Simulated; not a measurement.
The cost of calculations on AlSiNH4Se

AlSiNH4Se (SMILES [SeH][SiH]1[NH][AlH]1) has 8 atoms, and is taken here as neutral and with spin multiplicity 1. A run at the CCSD(T)/def2-TZVPP level (219 basis functions) took 60 s, on 4 threads of an Arm Neoverse V2. Every run below took under five minutes.

Neighbour distances include: Si–Se 2.29 Å, Al–Si 2.30 Å, Si–N 1.75 Å, Al–N 1.78 Å. Single points, computed with an electronic-structure code. Each run used 4 threads of an Arm Neoverse V2.

Method     Basis                       Energy (hartree)  Correlation energy (hartree)  HOMO–LUMO gap (eV)  Dipole (D)  Wall time  Notes
BLYP-D4    def2-TZVPP (219 functions)  −2990.74440       –                             3.39                –           1.6 s
revPBE-D4  def2-TZVPP (219 functions)  −2990.40241       –                             3.45                –           1.6 s
B97M-V     def2-TZVPP (219 functions)  −2990.13545       –                             3.79                –           6.5 s
r²SCAN-D4  def2-TZVPP (219 functions)  −2990.62002       –                             3.86                1.85        3.4 s      also forces
HSE06-D4   def2-TZVPP (219 functions)  −2990.12117       –                             4.39                –           2.6 s
LC-ωPBE    def2-TZVPP (219 functions)  −2990.16580       –                             9.56                –           2.0 s
PBE0-D4    def2-TZVPP (219 functions)  −2990.13377       –                             5.14                –           2.4 s
B2PLYP     def2-TZVPP (219 functions)  −2990.05043       –                             –                   –           3.8 s      20 frozen orbitals
MP2        def2-QZVPP (406 functions)  −2988.62195       −1.00967                      –                   –           13 s       20 frozen orbitals
RPA@PBE    def2-TZVPP (219 functions)  −2988.59592       −1.11075                      –                   –           3.2 s      20 frozen orbitals
CCSD(T)    def2-TZVPP (219 functions)  −2988.28454       −0.73828                      –                   –           60 s       20 frozen orbitals

On like hardware and at like settings, B2PLYP/def2-TZVPP took about 2.5 times as long as BLYP-D4/def2-TZVPP, RPA@PBE/def2-TZVPP about 2.0 times and CCSD(T)/def2-TZVPP about 38 times. No ratio to BLYP-D4/def2-TZVPP is drawn for r²SCAN-D4/def2-TZVPP or MP2/def2-QZVPP, since the runs differ in settings.

The CCSD(T)/def2-TZVPP run was launched with:
    dft run in.yaml --threads 4 --pin off --events-out ev --progress --plain --max-ram 10444MiB

Each time is the wall time of a single run on a host shared with other jobs, which makes it rough. The times of the program are those of a development build of December 2026. Unless noted, its times include a search for a lower state from other starts. Results belong to these settings; their convergence is not shown here.
